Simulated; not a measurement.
# Timings for LuIr: PBEsol and r²SCAN

The system is a periodic cell of composition LuIr. A run at the r²SCAN level (32 atoms, 3×3×3 k mesh) took 15 s, on 8 threads of an Intel Xeon 6975P-C (Granite Rapids).

Cell: 32 atoms, space group Pm-3m, edges of 9.368 Å, angles of 60°, 18.17 Å³ per atom. Single point with forces, stress and fields on a grid, computed with an electronic-structure code. Settings: plane waves to 420 eV with PAW; a 3×3×3 k mesh; no spin polarisation. PBEsol took 20 s on 8 threads of an Intel Xeon at 2.6 GHz (Ice Lake). Result: no gap, pressure −0.1 GPa.

Another cell: 32 atoms, space group Pm-3m, edges of 9.435 Å, angles of 60°, 18.56 Å³ per atom. Single point with forces and stress, run with an electronic-structure code. Settings: plane waves to 500 eV with PAW; a 3×3×3 k mesh; no spin polarisation. r²SCAN took 15 s on 8 threads of an Intel Xeon 6975P-C (Granite Rapids). Result: no gap, pressure −0.1 GPa.

The r²SCAN run was launched with `dft run input.yaml --threads 8 --pin off --max-ram 14336MiB --backend cpu --events-out ev --progress --plain --runs-dir out`.

Each time is the wall time of a single run on a shared host, where other jobs can slow it. The program was a development build of December 2026, and later builds may differ in speed. Results belong to these settings; their convergence is not shown here.
